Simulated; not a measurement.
YbIr at 2 levels of theory: results, times and hardware

The system is a crystal of composition YbIr. A run at the r²SCAN level (4 atoms, 10×10×10 k mesh) took 2.1 min, on 1 thread of an AMD EPYC 7R43 (Zen 3). Every run below took under five minutes.

Cell: 4 atoms, space group Immm, edges of 5.462 Å, angles of 131.6°, 126.2° and 75.3°, 23.94 Å³ per atom. Single points with forces and stress, computed with an electronic-structure code. Settings: a 10×10×10 k mesh; no spin polarisation. Hardware for each run: 1 thread of an AMD EPYC 7R43 (Zen 3).

Method  Basis        Gap (eV)  Pressure (GPa)  Largest force (eV/Å)  Wall time  Notes
PBE     PAW, 420 eV  none      0.0             0.002                 3.1 min    also bands on a path, DOS, Bader charges and populations
r²SCAN  PAW, 500 eV  none      −2.5            0.047                 2.1 min

No cost ratio is given, since the runs differ in settings.

The r²SCAN run was launched with:
    dft run input.yaml --threads 1 --pin off --max-ram 2560MiB --backend cpu --events-out ev --progress --plain --runs-dir out

Each time is the wall time of a single run on a shared host, where other jobs can slow it. The program was a development build of December 2026, and later builds may differ in speed. The results hold for the settings shown, and need not be converged.
